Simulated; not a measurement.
# What PBE and PBE0 cost for Ag2Br2

Ag2Br2 has 4 atoms, and is taken here as neutral and with spin multiplicity 3, which need not be its ground state. A run at the PBE0-D4/def2-TZVP level (176 basis functions) finished in 14 s, on 4 threads of an Arm Neoverse V2.

Neighbour distances: Ag–Ag 2.75 Å, Ag–Br 2.62 Å. Single points, computed with an electronic-structure code. Settings: def2-TZVP (176 functions); unrestricted; no search from other starts; core potential. Each run used 4 threads of an Arm Neoverse V2.

| Method | Energy (hartree) | Wall time | Notes |
| --- | --- | --- | --- |
| PBE-D4 | −5441.58896 | 4.3 s | started from an earlier run |
| r²SCAN-D4 | −5442.39878 | 12 s | started from an earlier run |
| PBE0-D4 | −5441.71185 | 14 s |  |

No ratio to PBE-D4 is drawn for r²SCAN-D4 or PBE0-D4, because of different settings or a start from an earlier run.

The PBE0-D4 run was launched with `dft run in.yaml --threads 4 --pin off --events-out ev --progress --plain --max-ram 3916MiB`.

Each time is the wall time of a single run on a host shared with other jobs, which makes it rough. The times of the program are those of a development build of December 2026. Results belong to these settings; their convergence is not shown here.
